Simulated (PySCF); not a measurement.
The cost of calculations on C4H13NSi

C4H13NSi (SMILES CNC(C)C[SiH3]) has 19 atoms, and is taken here as neutral and with spin multiplicity 1. An NMR calculation at the PBE0/def2-SVPD level (228 basis functions) finished in 34 s in PySCF, on 1 thread of an Arm Neoverse V1. Every run below took under a minute.

Neighbour distances include: Si–C 1.90 Å, C–N 1.45 to 1.46 Å, C–C 1.52 to 1.53 Å, Si–H 1.46 to 1.47 Å. NMR calculations with field gradients, run with PySCF 2.14.0 (with in-house routines). Settings: density fitting. Each one ran with 1 thread of an Arm Neoverse V1.

Method   Basis                      Mean C shielding (ppm)  Mean H shielding (ppm)  HOMO–LUMO gap (eV)  Wall time
HCTH407  pcSseg-1 (174 functions)   148.4                   29.47                   5.65                36 s
PBE0     def2-SVPD (228 functions)  163.0                   29.64                   7.33                34 s

No cost ratio is given, since the runs differ in settings.

Times are wall-clock times, each measured once on a host shared with other jobs, which makes it rough. Results belong to these settings; their convergence is not shown here.
